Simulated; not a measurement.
# BSi2H4F at 2 levels of theory: results, times and hardware

BSi2H4F (SMILES F[B-](=[SiH2])[SiH2+]) has 8 atoms, and is taken here as neutral and with spin multiplicity 1. A run at the r²SCAN-D4/def2-SVP level (84 basis functions) finished in 1.2 s, on 2 threads of an Arm Neoverse V2. Every run below took under ten seconds.

Neighbour distances: B–Si 1.88 Å, B–F 1.41 Å, Si–H 1.47 Å. Single points, computed with an electronic-structure code. Hardware for each run: 2 threads of an Arm Neoverse V2.

| Method | Basis | Energy (hartree) | Wall time | Notes |
| --- | --- | --- | --- | --- |
| r²SCAN-D4 | def2-SVP (84 functions) | −705.63820 | 1.2 s | no search from other starts |
| HF | STO-3G (32 functions) | −695.82125 | 0.08 s |  |

No ratio is drawn from the two times, since the runs differ in settings.

The r²SCAN-D4/def2-SVP run was launched with `dft run input.yaml --threads 2 --pin off --max-ram 4350MiB --events-out events.jsonl --progress --plain --runs-dir runs`.

Each time is the wall time of a single run on a host shared with other jobs, which makes it rough. The program was a development build of December 2026, and later builds may differ in speed. Unless noted, its times include a search for a lower state from other starts. The results hold for the settings shown, and need not be converged.
